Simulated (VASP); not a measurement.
MoBPSeS at 3 levels of theory: results, times and hardware

The system is an interface cell of composition MoBPSeS. A run at the HSE06 level (5 atoms, 6×6×1 k mesh) finished in 49 min in VASP, with 1 MPI rank on an Intel Xeon.

Cell: 5 atoms, edges of 3.219, 3.219 and 21.400 Å, angles of 90°, 90° and 120°. Single points with forces and stress, run with VASP 6.6.1. Settings: no spin polarisation.

Method        Basis                             k mesh   Gap (eV)  Largest force (eV/Å)  Wall time  Hardware                                          Notes
PBEsol        PAW (B, Mo_sv, P, S, Se), 420 eV  12×12×1  0.68      0.163                 89 s       1 MPI rank, Intel Xeon Platinum 8375C (Ice Lake)  also fields on a grid
r²SCAN+rVV10  PAW (B, Mo_sv, P, S, Se), 460 eV  12×12×1  0.93      0.072                 9.3 min    1 MPI rank, Intel Xeon Platinum 8175M (Skylake)
HSE06         PAW (B, Mo_sv, P, S, Se), 420 eV  6×6×1    1.18      0.349                 49 min     1 MPI rank, Intel Xeon

No ratio to PBEsol is drawn for r²SCAN+rVV10 or HSE06, since the runs differ in hardware and settings. The times of r²SCAN+rVV10 and HSE06 include a first step with PBE, which took 1.7 min and 27 s.

Each step of the HSE06 run was launched with:
    mpirun -np 1 vasp_std > vasp.out

Times are wall-clock times, each measured once on a host shared with other jobs, which makes it rough. Gaps lie between the cell's highest filled and lowest empty level on the k mesh. The results hold for the settings shown, and need not be converged.
